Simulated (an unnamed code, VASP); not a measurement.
# TaV2 at 2 levels of theory: results, times and hardware

The system is a crystal of composition TaV2. A relaxation of cell and atoms at the r²SCAN level (3 atoms, 14×14×14 k mesh) needed 24 min in the unnamed code, on 1 thread of an Intel Xeon at 2.5 GHz (Skylake/Cascade Lake).

Starting cell: 3 atoms, space group I4/mmm, edges of 3.089, 3.089 and 5.123 Å, angles of 107.5°, 107.5° and 90°, 14.74 Å³ per atom. Relaxation of cell and atoms, run with the unnamed code. Further output: populations. Settings: plane waves to 500 eV with PAW; a 14×14×14 k mesh; spin-polarised. r²SCAN took 24 min on 1 thread of an Intel Xeon at 2.5 GHz (Skylake/Cascade Lake). Result: relaxed volume 14.89 Å³/atom, no gap.

Another cell: 3 atoms, space group I4/mmm, edges of 3.057, 3.057 and 5.149 Å, angles of 107.3°, 107.3° and 90°, 14.56 Å³ per atom. Single point with forces, stress and populations, run with VASP 6.6.1. Settings: plane waves to 500 eV with PAW (Ta_pv, V_sv); a 14×14×14 k mesh; spin-polarised; PBEsol, with 1 MPI rank on an Intel Xeon. Result: no gap, pressure 0.0 GPa.

The r²SCAN run was launched with `dft run input.yaml --threads 1 --pin off --max-ram 2560MiB --backend cpu --events-out ev --progress --plain --runs-dir out`.

Each time is the wall time of a single run on a shared host, where other jobs can slow it. The unnamed code was a development build of December 2026, and later builds may differ in speed. With spin, its times can include a search for a lower state. Some runs may not have reached the lowest state. The results hold for the settings shown, and need not be converged.
